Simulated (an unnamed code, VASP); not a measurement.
# Si2C: results and run times by method

The system is a crystal of composition Si2C. A relaxation of cell and atoms at the r²SCAN level (3 atoms, 9×9×7 k mesh) took 38 s in the unnamed code, on 2 threads of an Arm Neoverse V2, building on an earlier run.

Starting cell: 3 atoms, space group P6/mmm, edges of 3.381, 3.381 and 3.586 Å, angles of 90°, 90° and 120°, 11.84 Å³ per atom. Relaxation of cell and atoms, run with the unnamed code. Further output: DOS, Bader charges, populations and fields on a grid. Settings: plane waves to 500 eV with PAW; a 9×9×7 k mesh; no spin polarisation; started from an earlier run. r²SCAN took 38 s on 2 threads of an Arm Neoverse V2. Result: relaxed volume 12.68 Å³/atom, no gap.

Starting cell: 6 atoms, space group P6/mmm, edges of 4.748, 4.748 and 5.912 Å, angles of 90°, 90° and 120°, 19.24 Å³ per atom. Relaxation of cell and atoms, run with VASP 6.6.1. Settings: plane waves to 600 eV with PAW (C, Si); a 12×12×6 k mesh; no spin polarisation; PBE. Result: relaxed volume 19.19 Å³/atom, no gap.

The r²SCAN run was launched with `dft run input.yaml --threads 2 --pin off --max-ram 3584MiB --backend cpu --events-out ev --progress --plain --runs-dir out`.

Each time is the wall time of a single run on a host shared with other jobs, which makes it rough. The times of the unnamed code are those of a development build of December 2026. Results belong to these settings; their convergence is not shown here.
